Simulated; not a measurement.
# Timings for C2H4F2O: BLYP, CCSD(T) and more

C2H4F2O (SMILES CC(O)(F)F) has 9 atoms, and is taken here as neutral and with spin multiplicity 1. A run at the CCSD(T)/def2-TZVPP level (211 basis functions) took 3.4 min, on 2 threads of an Arm Neoverse V1. Every run below took under five minutes.

Neighbour distances include: C–F 1.37 Å, C–O 1.35 Å, C–C 1.50 Å, O–H 0.96 Å. Single points, computed with an electronic-structure code. Hardware for each run: 2 threads of an Arm Neoverse V1.

| Method | Basis | Energy (hartree) | Correlation energy (hartree) | HOMO–LUMO gap (eV) | Dipole (D) | Wall time | Notes |
| --- | --- | --- | --- | --- | --- | --- | --- |
| BLYP-D4 | def2-TZVPP (211 functions) | −353.65015 | – | 7.95 | – | 2.5 s |  |
| revPBE-D4 | def2-TZVPP (211 functions) | −353.60569 | – | 8.07 | – | 2.4 s |  |
| B97M-V | def2-TZVPP (211 functions) | −353.61324 | – | 8.99 | – | 12 s |  |
| r²SCAN-D4 | def2-TZVPP (211 functions) | −353.54558 | – | 9.38 | 0.82 | 6.5 s | also forces |
| HSE06-D4 | def2-TZVPP (211 functions) | −353.33317 | – | 10.13 | – | 4.3 s |  |
| PBE0-D4 | def2-TZVPP (211 functions) | −353.34925 | – | 10.91 | – | 3.9 s |  |
| ωB97X-V | def2-TZVPP (211 functions) | −353.59476 | – | 15.39 | – | 11 s |  |
| B2PLYP | def2-TZVPP (211 functions) | −353.48209 | – | – | – | 7.0 s | 5 frozen orbitals |
| MP2 | def2-QZVPP (405 functions) | −353.16269 | −1.16363 | – | – | 33 s | 5 frozen orbitals |
| RPA@PBE | def2-TZVPP (211 functions) | −353.57549 | −1.65147 | – | – | 7.5 s | 5 frozen orbitals |
| CCSD(T) | def2-TZVPP (211 functions) | −353.11304 | −1.12953 | – | – | 3.4 min | 5 frozen orbitals |

On like hardware and at like settings, B2PLYP/def2-TZVPP took about 2.9 times as long as BLYP-D4/def2-TZVPP, RPA@PBE/def2-TZVPP about 3.1 times and CCSD(T)/def2-TZVPP about 84 times. No ratio to BLYP-D4/def2-TZVPP is drawn for r²SCAN-D4/def2-TZVPP or MP2/def2-QZVPP, since the runs differ in settings.

The CCSD(T)/def2-TZVPP run was launched with `dft run in.yaml --threads 2 --pin off --events-out ev --progress --plain --max-ram 4352MiB`.

Each time is the wall time of a single run on a shared host, where other jobs can slow it. The program was a development build of December 2026, and later builds may differ in speed. Unless noted, its times include a search for a lower state from other starts. The results hold for the settings shown, and need not be converged.
